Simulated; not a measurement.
# Timings for CH3AlBF: LDA, CCSD(T) and more

CH3AlBF (SMILES F[B]1[CH2][AlH]1) has 7 atoms, and is taken here as neutral and with spin multiplicity 1. A run at the CCSD(T)/def2-TZVPP level (177 basis functions) finished in 27 s, on 2 threads of an Arm Neoverse V2. Every run below took under a minute.

Neighbour distances include: Al–C 2.10 Å, Al–B 1.98 Å, B–F 1.32 Å, B–C 1.48 Å. Single points, computed with an electronic-structure code. Each run used 2 threads of an Arm Neoverse V2.

| Method | Basis | Energy (hartree) | Correlation energy (hartree) | HOMO–LUMO gap (eV) | Dipole (D) | Wall time | Notes |
| --- | --- | --- | --- | --- | --- | --- | --- |
| LDA | def2-TZVPP (177 functions) | −404.75400 | – | 3.06 | – | 0.85 s |  |
| revPBE-D4 | def2-TZVPP (177 functions) | −407.00030 | – | 3.17 | – | 1.4 s |  |
| B97M-V | def2-TZVPP (177 functions) | −407.01455 | – | 3.52 | – | 6.5 s |  |
| r²SCAN-D4 | def2-TZVPP (177 functions) | −406.98231 | – | 3.54 | 2.20 | 3.7 s | also forces |
| HSE06-D4 | def2-TZVPP (177 functions) | −406.78436 | – | 4.15 | – | 2.1 s |  |
| PBE0-D4 | def2-TZVPP (177 functions) | −406.79867 | – | 4.92 | – | 1.9 s |  |
| r²SCANh-D4 | def2-TZVPP (177 functions) | −406.97162 | – | 4.19 | – | 3.7 s |  |
| B2PLYP | def2-TZVPP (177 functions) | −406.85693 | – | – | – | 3.6 s | 8 frozen orbitals |
| MP2 | def2-TZVPD (184 functions) | −406.28777 | −0.58730 | – | – | 2.3 s | 8 frozen orbitals |
| RPA@PBE | def2-TZVPP (177 functions) | −406.62664 | −0.97270 | – | – | 3.8 s | 8 frozen orbitals |
| CCSD(T) | def2-TZVPP (177 functions) | −406.34372 | −0.64297 | – | – | 27 s | 8 frozen orbitals |

On like hardware and at like settings, B2PLYP/def2-TZVPP took about 2.5 times as long as revPBE-D4/def2-TZVPP, RPA@PBE/def2-TZVPP about 2.7 times and CCSD(T)/def2-TZVPP about 19 times. No ratio to revPBE-D4/def2-TZVPP is drawn for r²SCAN-D4/def2-TZVPP or MP2/def2-TZVPD, since the runs differ in settings.

The CCSD(T)/def2-TZVPP run was launched with `dft run in.yaml --threads 2 --pin off --events-out ev --progress --plain --max-ram 4352MiB`.

Times are wall-clock times, each measured once on a shared host, where other jobs can slow it. The times of the program are those of a development build of December 2026. Unless noted, its times include a search for a lower state from other starts. Results belong to these settings; their convergence is not shown here.
